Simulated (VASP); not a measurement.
The cost of calculations on PbPHO4

The system is a crystal of composition PbPHO4. A run at the r²SCAN level (14 atoms, 5×3×4 k mesh) finished in 18 min in VASP, with 1 MPI rank on an AMD EPYC 7R13 (Zen 3).

Cell: 14 atoms, space group Pc, edges of 4.789, 6.635 and 5.853 Å, angles of 90°, 96.7° and 90°, 13.19 Å³ per atom. Single points with forces, stress and field gradients, computed with VASP 6.6.1. Settings: a 5×3×4 k mesh; no spin polarisation.

Method  Basis                        Gap (eV)  Pressure (GPa)  Largest force (eV/Å)  Wall time  Hardware
PBE     PAW (H, O, P, Pb_d), 520 eV  3.68      0.1             0.226                 3.6 min    1 MPI rank, AMD EPYC 9R14 (Zen 4)
r²SCAN  PAW (H, O, P, Pb_d), 580 eV  4.12      −4.9            0.710                 18 min     1 MPI rank, AMD EPYC 7R13 (Zen 3)

No cost ratio is given, since the runs differ in hardware and settings. The time of r²SCAN includes a first step with PBE, which took 4.6 min. A busy host probably lengthened the run of r²SCAN.

Each step of the r²SCAN run was launched with:
    mpirun -np 1 vasp_std > vasp.out

Times are wall-clock times, each measured once on a shared host, where other jobs can slow it. Gaps are read on the k mesh, which can miss the band edges. The results hold for the settings shown, and need not be converged.
